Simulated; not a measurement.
# How long does CCSD(T) take for H3SeBr?

H3SeBr (SMILES Br.[SeH2]) has 5 atoms, and is taken here as neutral and with spin multiplicity 1. A run at the CCSD(T)/def2-TZVPPD level (165 basis functions) finished in 30 s, on 4 threads of an Arm Neoverse V2. Every run below took under a minute.

Neighbour distances: Br–H 1.44 Å, Se–H 1.47 Å. No bond of normal length joins HBr and H2Se, which come within 2.48 Å. Single points, run with an electronic-structure code. Hardware for each run: 4 threads of an Arm Neoverse V2.

| Method | Basis | Energy (hartree) | Correlation energy (hartree) | HOMO–LUMO gap (eV) | Wall time | Notes |
| --- | --- | --- | --- | --- | --- | --- |
| BLYP-D4 | def2-TZVPPD (165 functions) | −4977.57581 | – | – | 1.3 s |  |
| PBE-D4 | def2-TZVPPD (165 functions) | −4976.76299 | – | – | 1.1 s |  |
| B97M-V | def2-TZVPPD (165 functions) | −4976.61280 | – | – | 5.0 s |  |
| r²SCAN-D4 | def2-TZVPPD (165 functions) | −4977.48503 | – | – | 2.3 s |  |
| HF | STO-3G (39 functions) | −4919.92247 | – | – | 0.10 s |  |
| B3LYP-D4 | def2-TZVPPD (165 functions) | −4977.58898 | – | – | 1.9 s |  |
| HSE06-D4 | def2-TZVPPD (165 functions) | −4976.93748 | – | – | 1.8 s |  |
| PBE0-D4 | def2-TZVPPD (165 functions) | −4976.93060 | – | 7.23 | 1.6 s |  |
| B2PLYP | def2-TZVPPD (165 functions) | −4976.74840 | – | – | 2.6 s | 18 frozen orbitals |
| MP2 | def2-QZVPPD (295 functions) | −4975.30764 | −1.20543 | – | 6.5 s | 18 frozen orbitals |
| CCSD(T) | def2-TZVPPD (165 functions) | −4974.63273 | −0.62675 | – | 30 s | 18 frozen orbitals |

On like hardware and at like settings, PBE0-D4/def2-TZVPPD took about 1.5 times as long as PBE-D4/def2-TZVPPD, B2PLYP/def2-TZVPPD about 2.5 times and CCSD(T)/def2-TZVPPD about 29 times. No ratio to PBE-D4/def2-TZVPPD is drawn for MP2/def2-QZVPPD, since the runs differ in settings.

The CCSD(T)/def2-TZVPPD run was launched with `dft run in.yaml --threads 4 --pin off --events-out ev --progress --plain --max-ram 9574MiB`.

Each time is the wall time of a single run on a shared host, where other jobs can slow it. The program was a development build of December 2026, and later builds may differ in speed. Unless noted, its times include a search for a lower state from other starts. The results hold for the settings shown, and need not be converged.
